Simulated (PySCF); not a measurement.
# What M06-L and r²SCAN cost for COPb

COPb has 3 atoms, and is taken here with a charge of +2 and with spin multiplicity 1. A run at the r²SCAN level (54 basis functions) needed 1.6 s in PySCF, on 2 threads of an Arm Neoverse V1, building on an earlier run.

Neighbour distances: Pb–C 2.67 Å, C–O 1.11 Å. Single points with forces, run with PySCF 2.14.0. Settings: Pb def2-SVP with ECP60, C def2-SVP, O def2-SVP (54 functions); density fitting; started from an earlier run. Each run used 2 threads of an Arm Neoverse V1.
- M06-L: 1.7 s; energy −305.47462 hartree, HOMO–LUMO gap 5.72 eV
- r²SCAN: 1.6 s; energy −305.37243 hartree, HOMO–LUMO gap 5.76 eV

No cost ratio is given, because of a start from an earlier run.

The r²SCAN run was launched with `OMP_NUM_THREADS=2 python run.py`.

Each time is the wall time of a single run on a shared host, where other jobs can slow it. Results belong to these settings; their convergence is not shown here.
